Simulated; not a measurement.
# The cost of calculations on La3H7O8

La3H7O8 has 18 atoms, and is taken here as neutral and with spin multiplicity 3, which need not be its ground state. A run at the PBE0-D4/def2-TZVP level (410 basis functions) took 2.7 min, on 4 threads of an Intel Xeon Platinum 8488C (Sapphire Rapids). Every run below took under five minutes.

Neighbour distances: La–La 3.44 to 3.91 Å, La–O 2.23 to 2.52 Å, O–H 0.97 to 0.98 Å. Single points, run with an electronic-structure code. Settings: def2-TZVP (410 functions); unrestricted; no search from other starts; core potential. Each run used 4 threads of an Intel Xeon Platinum 8488C (Sapphire Rapids).
- PBE-D4 (started from an earlier run): 92 s; energy −700.97056 hartree
- PBE0-D4: 2.7 min; energy −700.84961 hartree

No cost ratio is given, since the runs differ in settings.

The PBE0-D4 run was launched with `dft run in.yaml --threads 4 --pin off --events-out ev --progress --plain --max-ram 6963MiB`.

Each time is the wall time of a single run on a shared host, where other jobs can slow it. The program was a development build of December 2026, and later builds may differ in speed. Results belong to these settings; their convergence is not shown here.
